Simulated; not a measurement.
# Sn12H6O20F12: results and run times by method

Sn12H6O20F12 has 50 atoms, and is taken here with a charge of +2 and with spin multiplicity 1. A run at the MP2/def2-SVP level (790 basis functions) needed 12 s, on one NVIDIA H100 GPU and 11 threads of an AMD EPYC 7R13 (Zen 3), building on an earlier run. Every run below took under a minute.

Neighbour distances: Sn–Sn 3.24 to 3.32 Å, Sn–F 1.90 to 1.91 Å, Sn–O 2.05 to 2.11 Å, O–H 0.97 Å. Single points, computed with an electronic-structure code. Settings: no search from other starts; core potential; started from an earlier run. Each run used one NVIDIA H100 GPU and 11 threads of an AMD EPYC 7R13 (Zen 3).

| Method | Basis | Energy (hartree) | Correlation energy (hartree) | HOMO–LUMO gap (eV) | Wall time | Notes |
| --- | --- | --- | --- | --- | --- | --- |
| PBE-D4 | def2-TZVP (1628 functions) | −5277.34571 | – | 2.99 | 9.0 s | density fitting |
| r²SCAN-D4 | def2-SVP (790 functions) | −5276.24040 | – | 3.60 | 7.0 s | density fitting; also forces |
| PBE0-D4 | def2-TZVP (1628 functions) | −5277.32795 | – | 5.52 | 17 s | density fitting |
| MP2 | def2-SVP (790 functions) | −5260.02674 | −7.38301 | – | 12 s | 80 frozen orbitals |

No ratio to PBE-D4/def2-TZVP is drawn for r²SCAN-D4/def2-SVP, PBE0-D4/def2-TZVP or MP2/def2-SVP, because of different settings or a start from an earlier run.

The MP2/def2-SVP run was launched with `dft run in.yaml --threads 11 --pin off --events-out ev --progress --plain --max-ram 174080MiB --backend cuda --devices 0, --max-vram 75GiB`.

Each time is the wall time of a single run on a host shared with other jobs, which makes it rough. The times of the program are those of a development build of December 2026. Results belong to these settings; their convergence is not shown here.
